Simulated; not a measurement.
# Ge3N3H3F6: results and run times by method

Ge3N3H3F6 has 15 atoms, and is taken here as neutral and with spin multiplicity 3, which need not be its ground state. A run at the PBE0-D4/def2-SVP level (237 basis functions) finished in 29 s, on 4 threads of an Arm Neoverse V2. Every run below took under a minute.

Neighbour distances: Ge–F 1.74 Å, Ge–N 1.81 Å, N–H 1.03 Å. Single points, computed with an electronic-structure code. Settings: def2-SVP (237 functions); unrestricted; no search from other starts. Each run used 4 threads of an Arm Neoverse V2.

| Method | Energy (hartree) | Wall time | Notes |
| --- | --- | --- | --- |
| PBE-D4 | −6993.24513 | 11 s | started from an earlier run |
| r²SCAN-D4 | −6994.56119 | 41 s | started from an earlier run |
| PBE0-D4 | −6993.36964 | 29 s |  |

No ratio to PBE-D4 is drawn for r²SCAN-D4 or PBE0-D4, because of different settings or a start from an earlier run.

The PBE0-D4 run was launched with `dft run in.yaml --threads 4 --pin off --events-out ev --progress --plain --max-ram 6963MiB`.

Each time is the wall time of a single run on a shared host, where other jobs can slow it. The program was a development build of December 2026, and later builds may differ in speed. Results belong to these settings; their convergence is not shown here.
